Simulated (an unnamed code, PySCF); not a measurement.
# TiSiNH4F3: results and run times by method

TiSiNH4F3 has 10 atoms, and is taken here as neutral and with spin multiplicity 1. A run at the CCSD(T)/def2-SVP level (125 basis functions) took 17 s in the unnamed code, on 4 threads of an Arm Neoverse V2, building on an earlier run.

Neighbour distances include: Ti–Si 3.21 Å, Ti–F 1.74 Å, Ti–N 1.85 Å, Si–N 1.76 Å. Single points, run with the unnamed code. Settings: no search from other starts. Hardware for each run: 4 threads of an Arm Neoverse V2.

| Method | Basis | Energy (hartree) | Correlation energy (hartree) | HOMO–LUMO gap (eV) | Dipole (D) | Wall time | Notes |
| --- | --- | --- | --- | --- | --- | --- | --- |
| PBE-D4 | def2-TZVP (230 functions) | −1495.39895 | – | 3.70 | – | 2.0 s | started from an earlier run |
| B97M-V | def2-TZVP (230 functions) | −1495.69683 | – | 4.17 | – | 8.5 s | started from an earlier run |
| r²SCAN-D4 | def2-TZVP (230 functions) | −1495.90668 | – | 4.09 | – | 4.3 s | started from an earlier run |
| HF | 6-31G (84 functions) | −1492.47277 | – | 13.38 | – | 0.55 s |  |
| B3LYP-D4 | 6-31G (84 functions) | −1495.79199 | – | 5.39 | – | 1.4 s |  |
| PBE0-D4 | def2-TZVP (230 functions) | −1495.42356 | – | 6.10 | 2.55 | 4.7 s | started from an earlier run; also forces |
| PBE-QIDH | def2-TZVP (230 functions) | −1495.15386 | – | – | – | 6.0 s | 14 frozen orbitals; started from an earlier run |
| MP2 | def2-TZVP (230 functions) | −1494.33463 | −1.46840 | – | – | 3.1 s | 14 frozen orbitals; started from an earlier run |
| RPA@PBE | def2-TZVP (230 functions) | −1494.99440 | −2.27349 | – | – | 5.5 s | 14 frozen orbitals; started from an earlier run |
| CCSD(T) | def2-SVP (125 functions) | −1493.39915 | −1.20798 | – | – | 17 s | 14 frozen orbitals; started from an earlier run |

No ratio to PBE-D4/def2-TZVP is drawn for the higher levels, because of different settings or a start from an earlier run.

Another geometry was used too. Neighbour distances include: Ti–Si 3.19 Å, Ti–F 1.75 to 1.76 Å, Ti–N 1.86 Å, Si–N 1.74 Å. Single points, computed with PySCF 2.14.0. Settings: density fitting. Hardware for each run: 2 threads of an AMD EPYC 9R45 (Zen 5).

| Method | Basis | Energy (hartree) | Correlation energy (hartree) | HOMO–LUMO gap (eV) | Dipole (D) | Notes |
| --- | --- | --- | --- | --- | --- | --- |
| PBE-D4 | def2-TZVPP (286 functions) | −1495.40545 | – | 3.60 | 2.42 |  |
| r²SCAN-D4 | def2-TZVPP (286 functions) | −1495.91391 | – | 3.99 | 2.48 |  |
| ωB97M-V | def2-TZVPP (286 functions) | −1495.91951 | – | 10.58 | 2.47 |  |
| PBE-QIDH | def2-TZVPP (286 functions) | −1495.18027 | – | – | – | 14 frozen orbitals |
| MP2 | def2-TZVPP (286 functions) | −1494.39503 | −1.52074 | – | – | 14 frozen orbitals |
| CCSD(T) | def2-SVP (125 functions) | −1493.39916 | −1.20903 | – | – | 14 frozen orbitals |

The CCSD(T)/def2-SVP (unnamed code) run was launched with `dft run in.yaml --threads 4 --pin off --events-out ev --progress --plain --max-ram 4787MiB`.

Times are wall-clock times, each measured once on a host shared with other jobs, which makes it rough. The unnamed code was a development build of December 2026, and later builds may differ in speed. Results belong to these settings; their convergence is not shown here.
